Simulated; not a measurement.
The cost of calculations on CH4BrFSSi

CH4BrFSSi (SMILES C[Si](F)(S)Br) has 9 atoms, and is taken here as neutral and with spin multiplicity 1. A run at the CCSD(T)/def2-TZVPP level (250 basis functions) finished in 3.5 min, on 4 threads of an Arm Neoverse V2. Every run below took under five minutes.

Neighbour distances include: Si–Br 2.21 Å, Si–S 2.12 Å, Si–F 1.59 Å, Si–C 1.84 Å. Single points, computed with an electronic-structure code. Hardware for each run: 4 threads of an Arm Neoverse V2.

Method     Basis                       Energy (hartree)  Correlation energy (hartree)  HOMO–LUMO gap (eV)  Dipole (D)  Wall time  Notes
LDA        def2-TZVPP (250 functions)  −3395.34898       –                             5.86                –           1.4 s
revPBE-D4  def2-TZVPP (250 functions)  −3402.06827       –                             5.93                –           2.3 s
B97M-V     def2-TZVPP (250 functions)  −3401.78170       –                             6.52                –           11 s
r²SCAN-D4  def2-TZVPP (250 functions)  −3402.32353       –                             6.60                2.48        6.0 s      also forces
HSE06-D4   def2-TZVPP (250 functions)  −3401.74093       –                             7.33                –           4.5 s
LC-ωPBE    def2-TZVPP (250 functions)  −3401.81340       –                             13.13               –           3.1 s
PBE0-D4    def2-TZVPP (250 functions)  −3401.75733       –                             8.11                –           4.0 s
PBE-QIDH   def2-TZVPP (250 functions)  −3401.25740       –                             –                   –           7.0 s      21 frozen orbitals
MP2        def2-QZVPP (463 functions)  −3400.22569       −1.37508                      –                   –           21 s       21 frozen orbitals
RPA@PBE    def2-TZVPP (250 functions)  −3400.28265       −1.57483                      –                   –           4.9 s      21 frozen orbitals
CCSD(T)    def2-TZVPP (250 functions)  −3399.84656       −1.07235                      –                   –           3.5 min    21 frozen orbitals

On like hardware and at like settings, PBE-QIDH/def2-TZVPP took about 4.8 times as long as LDA/def2-TZVPP, RPA@PBE/def2-TZVPP about 3.4 times and CCSD(T)/def2-TZVPP about 150 times. No ratio to LDA/def2-TZVPP is drawn for r²SCAN-D4/def2-TZVPP or MP2/def2-QZVPP, since the runs differ in settings.

The CCSD(T)/def2-TZVPP run was launched with:
    dft run in.yaml --threads 4 --pin off --events-out ev --progress --plain --max-ram 10444MiB

Times are wall-clock times, each measured once on a host shared with other jobs, which makes it rough. The times of the program are those of a development build of December 2026. Unless noted, its times include a search for a lower state from other starts. Results belong to these settings; their convergence is not shown here.
